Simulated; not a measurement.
# C3H3FO2Sn at 3 levels of theory: results, times and hardware

C3H3FO2Sn (SMILES FC1=[O+][SnH-][O]C=C1) has 10 atoms, and is taken here as neutral and with spin multiplicity 1. A run at the CCSD(T)/def2-SVP level (125 basis functions) took 18 s, on 2 threads of an Intel Xeon 6975P-C (Granite Rapids). Every run below took under a minute.

Neighbour distances include: Sn–O 2.19 to 2.24 Å, C–F 1.32 Å, C–O 1.24 to 1.27 Å, C–C 1.39 to 1.40 Å. Single points, computed with an electronic-structure code. Settings: core potential. Hardware for each run: 2 threads of an Intel Xeon 6975P-C (Granite Rapids).

| Method | Basis | Energy (hartree) | Correlation energy (hartree) | Wall time | Notes |
| --- | --- | --- | --- | --- | --- |
| MP2 | def2-TZVPP (278 functions) | −579.52961 | −1.47745 | 9.6 s | 10 frozen orbitals |
| CCSD(T) | def2-SVP (125 functions) | −578.69402 | −1.08557 | 18 s | 10 frozen orbitals |

No cost ratio is given, since the runs differ in settings.

Another geometry was used too. Neighbour distances include: Sn–O 2.27 to 2.31 Å, C–F 1.35 Å, C–O 1.23 to 1.26 Å, C–C 1.38 to 1.39 Å. Single point, run with an electronic-structure code. Settings: def2-SVP (125 functions); no search from other starts; core potential. r²SCAN-D4 took 1.9 s on 2 threads of an Intel Xeon 6975P-C (Granite Rapids). Result: energy −580.36546 hartree, HOMO–LUMO gap 3.59 eV.

The CCSD(T)/def2-SVP run was launched with `dft run input.yaml --threads 2 --pin off --max-ram 5220MiB --events-out events.jsonl --progress --plain --runs-dir runs`.

Each time is the wall time of a single run on a host shared with other jobs, which makes it rough. The times of the program are those of a development build of December 2026. Unless noted, its times include a search for a lower state from other starts. The results hold for the settings shown, and need not be converged.
